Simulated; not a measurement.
What PBE and r²SCAN cost for InAlN2

The system is a crystal of composition InAlN2. A run at the r²SCAN level (16 atoms, 5×4×5 k mesh) finished in 2.1 min, on 1 thread of an Arm Neoverse V1. Every run below took under five minutes.

Cell: 16 atoms, space group Pna2_1, edges of 5.763, 6.700 and 5.411 Å, angles of 90°, 13.06 Å³ per atom. Single points with forces and stress, run with an electronic-structure code. Settings: no spin polarisation.

Method  Basis        k mesh  Gap (eV)  Pressure (GPa)  Largest force (eV/Å)  Wall time  Hardware                                       Notes
PBE     PAW, 420 eV  4×4×4   1.52      −0.1            0.043                 27 s       1 thread, Intel Xeon Platinum 8175M (Skylake)
r²SCAN  PAW, 500 eV  5×4×5   1.91      −4.3            0.090                 2.1 min    1 thread, Arm Neoverse V1                      also populations, fields on a grid and field gradients

No ratio is drawn from the two times, since the runs differ in hardware and settings.

The r²SCAN run was launched with:
    dft run input.yaml --threads 1 --pin off --max-ram 2560MiB --backend cpu --events-out ev --progress --plain --runs-dir out

Times are wall-clock times, each measured once on a host shared with other jobs, which makes it rough. The program was a development build of December 2026, and later builds may differ in speed. Gaps are read on the k mesh, which can miss the band edges. The results hold for the settings shown, and need not be converged.
